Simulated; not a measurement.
# What PBE and CCSD(T) cost for MgAlBH4

MgAlBH4 (SMILES [BH2][Mg][AlH2]) has 7 atoms, and is taken here as neutral and with spin multiplicity 1. A run at the CCSD(T)/def2-TZVPP level (161 basis functions) finished in 7.5 s, on 2 threads of an AMD EPYC 9R45 (Zen 5). Every run below took under ten seconds.

Neighbour distances: Mg–Al 2.75 Å, Mg–B 2.30 Å, Al–H 1.60 Å, B–H 1.20 Å. Single points, run with an electronic-structure code. Settings: def2-TZVPP (161 functions). Hardware for each run: 2 threads of an AMD EPYC 9R45 (Zen 5).
- PBE-D4: 0.60 s; energy −469.36502 hartree
- r²SCAN-D4: 1.0 s; energy −469.59831 hartree
- B3LYP-D4: 0.80 s; energy −469.74354 hartree
- PBE0-D4: 0.75 s; energy −469.41933 hartree, HOMO–LUMO gap 3.32 eV
- ωB97M-V: 2.4 s; energy −469.62009 hartree
- CCSD(T) (7 frozen orbitals): 7.5 s; energy −468.90988 hartree, correlation energy −0.43586 hartree

With matching settings and hardware, ωB97M-V took about 2.4 times as long as r²SCAN-D4, and CCSD(T) about 7.5 times. No ratio to r²SCAN-D4 is drawn for B3LYP-D4 or PBE0-D4, because of a very short run.

The CCSD(T) run was launched with `dft run in.yaml --threads 2 --pin off --events-out ev --progress --plain --max-ram 4352MiB`.

Times are wall-clock times, each measured once on a host shared with other jobs, which makes it rough. The program was a development build of December 2026, and later builds may differ in speed. Unless noted, its times include a search for a lower state from other starts. The results hold for the settings shown, and need not be converged.
